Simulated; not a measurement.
# Timings for GaBGeSiH4: PBE0, CCSD(T) and more

GaBGeSiH4 (SMILES [BH]1[Ga]2[SiH2][GeH]12) has 8 atoms, and is taken here as neutral and with spin multiplicity 1. A run at the CCSD(T)/def2-SVP level (116 basis functions) took 7.8 s, on 2 threads of an Intel Xeon 6975P-C (Granite Rapids). Every run below took under ten seconds.

Neighbour distances include: Ga–Ge 2.57 Å, Ge–Si 2.41 Å, Ga–Si 2.40 Å, B–Ge 1.97 Å. Single points, run with an electronic-structure code. Each one ran with 2 threads of an Intel Xeon 6975P-C (Granite Rapids).
- PBE0 (def2-TZVPD, 224 functions; also forces): 6.3 s; energy −4317.89749 hartree, HOMO–LUMO gap 3.43 eV, dipole 1.53 D
- MP2 (def2-TZVPP, 225 functions; 24 frozen orbitals): 5.4 s; energy −4315.20537 hartree, correlation energy −0.71075 hartree
- CCSD(T) (def2-SVP, 116 functions; 24 frozen orbitals): 7.8 s; energy −4314.53045 hartree, correlation energy −0.67721 hartree

No ratio to PBE0/def2-TZVPD is drawn for MP2/def2-TZVPP or CCSD(T)/def2-SVP, since the runs differ in settings.

The CCSD(T)/def2-SVP run was launched with `dft run input.yaml --threads 2 --pin off --max-ram 4350MiB --events-out events.jsonl --progress --plain --runs-dir runs`.

Times are wall-clock times, each measured once on a host shared with other jobs, which makes it rough. The times of the program are those of a development build of December 2026. Unless noted, its times include a search for a lower state from other starts. Results belong to these settings; their convergence is not shown here.
